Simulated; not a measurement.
What PBE and CCSD(T) cost for C6N2O4Ru

C6N2O4Ru has 13 atoms, and is taken here as neutral and with spin multiplicity 3, which need not be its ground state. A run at the CCSD(T)/def2-SVP level (199 basis functions) finished in 34 s, on one NVIDIA H100 GPU and 2 threads of an AMD EPYC 7R13 (Zen 3), building on an earlier run. Every run below took under a minute.

Neighbour distances: Ru–C 1.96 to 2.52 Å, C–O 1.15 Å, C–N 1.19 Å. Single points, run with an electronic-structure code. Settings: unrestricted; no search from other starts.

Method        Basis                      Energy (hartree)  Correlation energy (hartree)  Wall time  Hardware                                            Notes
BLYP-D4       def2-TZVP (412 functions)  −734.13954        –                             3.9 s      1 × NVIDIA H100 + 2 threads, AMD EPYC 7R13 (Zen 3)  density fitting; core potential; started from an earlier run
PBE-D4        def2-TZVP (412 functions)  −733.56401        –                             3.5 s      1 × NVIDIA H100 + 2 threads, AMD EPYC 7R13 (Zen 3)  density fitting; core potential; started from an earlier run
r²SCAN-D4     def2-TZVP (412 functions)  −733.92264        –                             6.0 s      1 × NVIDIA H100 + 2 threads, AMD EPYC 7R13 (Zen 3)  density fitting; core potential; started from an earlier run
HF            STO-3G (87 functions)      −5024.97396       –                             6.5 s      2 threads, AMD EPYC 7R13 (Zen 3)
CAM-B3LYP-D4  def2-TZVP (412 functions)  −733.87639        –                             6.0 s      1 × NVIDIA H100 + 2 threads, AMD EPYC 7R13 (Zen 3)  density fitting; core potential; started from an earlier run
PBE0-D4       def2-TZVP (412 functions)  −733.45611        –                             4.5 s      1 × NVIDIA H100 + 2 threads, AMD EPYC 7R13 (Zen 3)  density fitting; core potential; started from an earlier run
MP2           def2-TZVP (412 functions)  −732.58822        −2.68907                      6.5 s      1 × NVIDIA H100 + 2 threads, AMD EPYC 7R13 (Zen 3)  12 frozen orbitals; core potential; started from an earlier run
RPA@PBE       def2-TZVP (412 functions)  −733.68608        −4.01564                      10 s       1 × NVIDIA H100 + 2 threads, AMD EPYC 7R13 (Zen 3)  12 frozen orbitals; core potential; started from an earlier run
CCSD(T)       def2-SVP (199 functions)   −731.39330        −2.29106                      34 s       1 × NVIDIA H100 + 2 threads, AMD EPYC 7R13 (Zen 3)  12 frozen orbitals; core potential; started from an earlier run

No ratio to PBE-D4/def2-TZVP is drawn for the higher levels, because of different settings or a start from an earlier run. ⟨S²⟩ of the unrestricted determinant reaches 2.70, against 2.00 for a pure spin state.

The CCSD(T)/def2-SVP run was launched with:
    dft run in.yaml --threads 2 --pin off --events-out ev --progress --plain --max-ram 22528MiB --backend cuda --devices 0, --max-vram 18GiB

Each time is the wall time of a single run on a shared host, where other jobs can slow it. Other jobs may have used the GPU too. The times of the program are those of a development build of December 2026. Results belong to these settings; their convergence is not shown here.
